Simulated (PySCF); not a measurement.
# C3H3F2NS at 2 levels of theory: results, times and hardware

C3H3F2NS (SMILES N#CC(F)(F)CS) has 10 atoms, and is taken here as neutral and with spin multiplicity 1. An NMR calculation at the PBE0/pcSseg-1 level (141 basis functions) took 24 s in PySCF, on 1 thread of an Intel Xeon Platinum 8259CL (Cascade Lake). Every run below took under a minute.

Neighbour distances include: C–S 1.81 Å, C–F 1.35 Å, C–N 1.15 Å, C–C 1.48 to 1.52 Å. NMR calculations, run with PySCF 2.14.0 (with in-house routines). Settings: pcSseg-1 (141 functions); density fitting. Each one ran with 1 thread of an Intel Xeon Platinum 8259CL (Cascade Lake).
- PBE0 (also field gradients and fields on a grid): 24 s; mean C shielding 95.2 ppm, mean H shielding 28.73 ppm, HOMO–LUMO gap 7.34 eV
- WP04: 18 s; mean C shielding 82.5 ppm, mean H shielding 29.08 ppm, HOMO–LUMO gap 6.07 eV

No ratio is drawn from the two times, since the runs differ in settings.

Times are wall-clock times, each measured once on a host shared with other jobs, which makes it rough. The results hold for the settings shown, and need not be converged.
